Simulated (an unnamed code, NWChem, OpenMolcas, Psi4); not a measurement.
# The cost of calculations on CH5BN2

CH5BN2 (SMILES B1NCN1) has 9 atoms, and is taken here as neutral and with spin multiplicity 1. A run at the CCSD(T)/def2-TZVPP level (194 basis functions) took 40 s in the unnamed code, on 2 threads of an Arm Neoverse V2.

Neighbour distances include: C–N 1.46 Å, B–N 1.43 Å, N–H 1.00 Å, C–H 1.10 Å. Single points, run with the unnamed code. Hardware for each run: 2 threads of an Arm Neoverse V2.

| Method | Basis | Energy (hartree) | Correlation energy (hartree) | HOMO–LUMO gap (eV) | Dipole (D) | Wall time | Notes |
| --- | --- | --- | --- | --- | --- | --- | --- |
| LDA | def2-TZVPP (194 functions) | −174.01130 | – | 5.73 | – | 0.95 s |  |
| BLYP-D4 | def2-TZVPP (194 functions) | −175.50181 | – | 5.71 | – | 1.7 s |  |
| B97M-V | def2-TZVPP (194 functions) | −175.55103 | – | 6.38 | – | 7.0 s |  |
| r²SCAN-D4 | def2-TZVPP (194 functions) | −175.45615 | – | 6.41 | 1.43 | 3.5 s | also forces |
| HF | x2c-TZVPPall (194 functions) | −174.53126 | – | – | 1.09 | 2.0 s | unrestricted; also forces |
| HSE06-D4 | def2-TZVPP (194 functions) | −175.34461 | – | 7.25 | – | 2.2 s |  |
| PBE0-D4 | def2-TZVPP (194 functions) | −175.35471 | – | 8.02 | – | 1.9 s |  |
| ωB97X-V | def2-TZVPP (194 functions) | −175.50853 | – | 12.41 | – | 6.0 s |  |
| B2PLYP | def2-TZVPP (194 functions) | −175.41073 | – | – | – | 3.7 s | 4 frozen orbitals |
| MP2 | def2-QZVPP (378 functions) | −175.18957 | −0.72843 | – | – | 13 s | 4 frozen orbitals |
| RPA@PBE | def2-TZVPP (194 functions) | −175.51754 | −1.10530 | – | – | 3.7 s | 4 frozen orbitals |
| CCSD(T) | def2-TZVPP (194 functions) | −175.18988 | −0.73735 | – | – | 40 s | 4 frozen orbitals |

On like hardware and at like settings, B2PLYP/def2-TZVPP took about 2.2 times as long as BLYP-D4/def2-TZVPP, RPA@PBE/def2-TZVPP about 2.2 times and CCSD(T)/def2-TZVPP about 24 times. No ratio to BLYP-D4/def2-TZVPP is drawn for r²SCAN-D4/def2-TZVPP or MP2/def2-QZVPP, since the runs differ in settings.

Neighbour distances include: C–N 1.46 Å, B–N 1.43 Å, N–H 1.00 Å, C–H 1.10 Å. Single points, computed with OpenMolcas 26.06. Settings: def2-SVPD (120 functions). Hardware for each run: 1 thread of an AMD EPYC 7R43 (Zen 3).

| Method | Energy (hartree) | Correlation energy (hartree) | HOMO–LUMO gap (eV) | Dipole (D) | Notes |
| --- | --- | --- | --- | --- | --- |
| PBE | −175.15137 | – | 5.82 | 1.50 | also forces |
| r²SCAN | −175.26773 | – | 6.48 | 1.43 | also forces |
| HF | −174.26568 | – | 12.75 | 1.11 | also forces |
| B3LYP | −175.38298 | – | 7.29 | 1.38 | also forces |
| B2PLYP | −175.19398 | – | – | – | 4 frozen orbitals |
| MP2 | −174.84444 | −0.57876 | – | – | 4 frozen orbitals |
| CCSD(T) | −174.89994 | −0.63426 | – | – | 4 frozen orbitals; Cholesky decomposition |

The geometry is the same as just above. Single points, run with Psi4 1.11.

| Method | Basis | Energy (hartree) | Correlation energy (hartree) | HOMO–LUMO gap (eV) | Dipole (D) | Hardware | Notes |
| --- | --- | --- | --- | --- | --- | --- | --- |
| HF | def2-SVPD (120 functions) | −174.26568 | – | 12.75 | 1.11 | 1 thread, AMD EPYC 7R13 (Zen 3) |  |
| M06-2X | def2-SVP (81 functions) | −175.28049 | – | 10.53 | 1.49 | 1 thread, Intel Xeon 6975P-C (Granite Rapids) | density fitting |
| MP2 | def2-SVPD (120 functions) | −174.84444 | −0.57876 | – | – | 1 thread, AMD EPYC 7R13 (Zen 3) | 4 frozen orbitals |
| CCSD | def2-SVPD (120 functions) | −174.87803 | −0.61235 | – | – | 1 thread, Intel Xeon 6975P-C (Granite Rapids) | 4 frozen orbitals |

No ratio to HF/def2-SVPD is drawn for M06-2X/def2-SVP, MP2/def2-SVPD or CCSD/def2-SVPD, since the runs differ in hardware or settings. MP2/def2-SVPD gives 95 % of the correlation energy of CCSD/def2-SVPD.

The geometry is the same as just above. Single points with forces, computed with NWChem 7.3.0. Settings: def2-SVPD (120 functions). Each one ran with 1 thread of an Intel Xeon Platinum 8488C (Sapphire Rapids).

| Method | Energy (hartree) | Correlation energy (hartree) | HOMO–LUMO gap (eV) | Dipole (D) | Notes |
| --- | --- | --- | --- | --- | --- |
| PBE | −175.15137 | – | – | – |  |
| HF | −174.26568 | – | – | – |  |
| B3LYP | −175.38298 | – | 7.29 | 1.38 |  |
| MP2 | −174.84444 | −0.57876 | – | – | 4 frozen orbitals |

At the same numerical settings on the same kind of machine, B3LYP took about as long as PBE. No ratio to PBE is drawn for MP2, since the runs differ in settings.

The CCSD(T)/def2-TZVPP run was launched with `dft run in.yaml --threads 2 --pin off --events-out ev --progress --plain --max-ram 4352MiB`.

Each time is the wall time of a single run on a shared host, where other jobs can slow it. The times of the unnamed code are those of a development build of December 2026. Unless noted, its times include a search for a lower state from other starts. Results belong to these settings; their convergence is not shown here.
